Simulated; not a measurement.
C3H2Cl2 at 11 levels of theory: results, times and hardware

C3H2Cl2 (SMILES ClC1=C(Cl)C1) has 7 atoms, and is taken here as neutral and with spin multiplicity 1. A run at the CCSD(T)/def2-TZVPP level (205 basis functions) took 1.9 min, on 2 threads of an Arm Neoverse V1. Every run below took under five minutes.

Neighbour distances: C–Cl 1.67 Å, C–C 1.29 to 1.50 Å, C–H 1.09 Å. Single points, computed with an electronic-structure code. Each run used 2 threads of an Arm Neoverse V1.

Method     Basis                       Energy (hartree)  Correlation energy (hartree)  HOMO–LUMO gap (eV)  Dipole (D)  Wall time  Notes
LDA        def2-TZVPP (205 functions)  −1031.86376       –                             4.63                –           1.9 s
revPBE-D4  def2-TZVPP (205 functions)  −1035.71957       –                             4.79                –           2.7 s
B97M-V     def2-TZVPP (205 functions)  −1035.65734       –                             5.35                –           12 s
r²SCAN-D4  def2-TZVPP (205 functions)  −1035.76290       –                             5.14                0.62        8.0 s      also forces
BHLYP-D4   def2-TZVPP (205 functions)  −1035.81762       –                             9.05                –           4.3 s
HSE06-D4   def2-TZVPP (205 functions)  −1035.43498       –                             6.10                –           4.4 s
PBE0-D4    def2-TZVPP (205 functions)  −1035.45714       –                             6.88                –           5.5 s
PBE-QIDH   def2-TZVPP (205 functions)  −1035.26024       –                             –                   –           7.5 s      13 frozen orbitals
MP2        def2-QZVPP (371 functions)  −1034.67071       −0.92058                      –                   –           28 s       13 frozen orbitals
RPA@PBE    def2-TZVPP (205 functions)  −1035.02856       −1.36196                      –                   –           6.5 s      13 frozen orbitals
CCSD(T)    def2-TZVPP (205 functions)  −1034.65369       −0.93367                      –                   –           1.9 min    13 frozen orbitals

On like hardware and at like settings, PBE-QIDH/def2-TZVPP took about 4.0 times as long as LDA/def2-TZVPP, RPA@PBE/def2-TZVPP about 3.4 times and CCSD(T)/def2-TZVPP about 59 times. No ratio to LDA/def2-TZVPP is drawn for r²SCAN-D4/def2-TZVPP or MP2/def2-QZVPP, since the runs differ in settings.

The CCSD(T)/def2-TZVPP run was launched with:
    dft run in.yaml --threads 2 --pin off --events-out ev --progress --plain --max-ram 4352MiB

Times are wall-clock times, each measured once on a shared host, where other jobs can slow it. The program was a development build of December 2026, and later builds may differ in speed. Unless noted, its times include a search for a lower state from other starts. The results hold for the settings shown, and need not be converged.
